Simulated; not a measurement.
# What PBEsol and r²SCAN cost for Y2Sc

The system is a crystal of composition Y2Sc. A relaxation of cell and atoms at the r²SCAN level (6 atoms, 8×8×8 k mesh) needed 7.5 min, on 1 thread of an Intel Xeon Platinum 8488C (Sapphire Rapids). Every run below took under ten minutes.

Starting cell: 6 atoms, space group Imma, edges of 6.729 Å, angles of 136.7°, 106.6° and 89.2°, 31.88 Å³ per atom. Relaxation of cell and atoms, computed with an electronic-structure code. Further output: fields on a grid. Settings: plane waves to 500 eV with PAW; an 8×8×8 k mesh; no spin polarisation. r²SCAN took 7.5 min on 1 thread of an Intel Xeon Platinum 8488C (Sapphire Rapids). Result: relaxed volume 29.84 Å³/atom, no gap.

Starting cell: 6 atoms, space group Imma, edges of 6.677 Å, angles of 136.5°, 107.1° and 88.9°, 31.21 Å³ per atom. Relaxation of cell and atoms, computed with an electronic-structure code. Further output: fields on a grid. Settings: plane waves to 420 eV with PAW; an 8×8×8 k mesh; no spin polarisation. PBEsol took 6.3 min on 1 thread of an Arm Neoverse V1. Result: relaxed volume 28.19 Å³/atom, no gap.

The r²SCAN run was launched with `dft run input.yaml --threads 1 --pin off --max-ram 2560MiB --backend cpu --events-out ev --progress --plain --runs-dir out`.

Times are wall-clock times, each measured once on a host shared with other jobs, which makes it rough. The times of the program are those of a development build of December 2026. Results belong to these settings; their convergence is not shown here.
